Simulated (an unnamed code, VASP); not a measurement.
# How long does r²SCAN take for BAsCl6?

The system is a crystal of composition BAsCl6. A relaxation of cell and atoms at the r²SCAN+rVV10 level (8 atoms, 6×6×4 k mesh) finished in 1.9 h in VASP, with 1 MPI rank on an AMD EPYC (Zen 5).

Starting cell: 8 atoms, space group P4/mmm, edges of 4.339, 4.339 and 8.921 Å, angles of 90°, 20.99 Å³ per atom. Relaxation of cell and atoms, run with VASP 6.6.1. Settings: plane waves to 550 eV with PAW (As, B, Cl); a 6×6×4 k mesh; no spin polarisation. r²SCAN+rVV10 took 1.9 h with 1 MPI rank on an AMD EPYC (Zen 5). Result: relaxed volume 21.56 Å³/atom, no gap.

The time of r²SCAN+rVV10 includes a first relaxation with PBE, which took 35 min.

Starting cell: 8 atoms, space group P4/mmm, edges of 4.729, 4.729 and 9.440 Å, angles of 90°, 26.38 Å³ per atom. Relaxation of cell and atoms, run with the unnamed code. Further output: fields on a grid. Settings: plane waves to 420 eV with PAW; a 4×4×2 k mesh; no spin polarisation; PBEsol on 4 threads of an Arm Neoverse V2. Result: relaxed volume 20.99 Å³/atom, no gap.

Each step of the r²SCAN+rVV10 run was launched with `mpirun -np 1 vasp_std > vasp.out`.

Times are wall-clock times, each measured once on a host shared with other jobs, which makes it rough. The unnamed code was a development build of December 2026. Results belong to these settings; their convergence is not shown here.
